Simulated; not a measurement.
# Timings for ZnSiH4O: HF and r²SCAN

ZnSiH4O has 7 atoms, and is taken here as neutral and with spin multiplicity 1. A run at the r²SCAN-D4/def2-SVP level (83 basis functions) took 5.4 s, on 1 thread of an Intel Xeon at 2.5 GHz (Skylake/Cascade Lake). Every run below took under a minute.

Neighbour distances: Si–O 1.50 Å, Zn–H 1.49 to 1.50 Å, Si–H 1.46 to 1.47 Å. No bond of normal length joins SiH2O and ZnH2, which come within 3.12 Å. Single points, run with an electronic-structure code. Each run used 1 thread of an Intel Xeon at 2.5 GHz (Skylake/Cascade Lake).
- r²SCAN-D4 (def2-SVP, 83 functions; no search from other starts): 5.4 s; energy −2145.95418 hartree
- HF (STO-3G, 36 functions): 9.9 s; energy −2118.81372 hartree

No cost ratio is given, since the runs differ in settings. A busy host probably lengthened the run of HF/STO-3G.

The r²SCAN-D4/def2-SVP run was launched with `dft run input.yaml --threads 1 --pin off --max-ram 2610MiB --events-out events.jsonl --progress --plain --runs-dir runs`.

Times are wall-clock times, each measured once on a shared host, where other jobs can slow it. The program was a development build of December 2026, and later builds may differ in speed. Unless noted, its times include a search for a lower state from other starts. The results hold for the settings shown, and need not be converged.
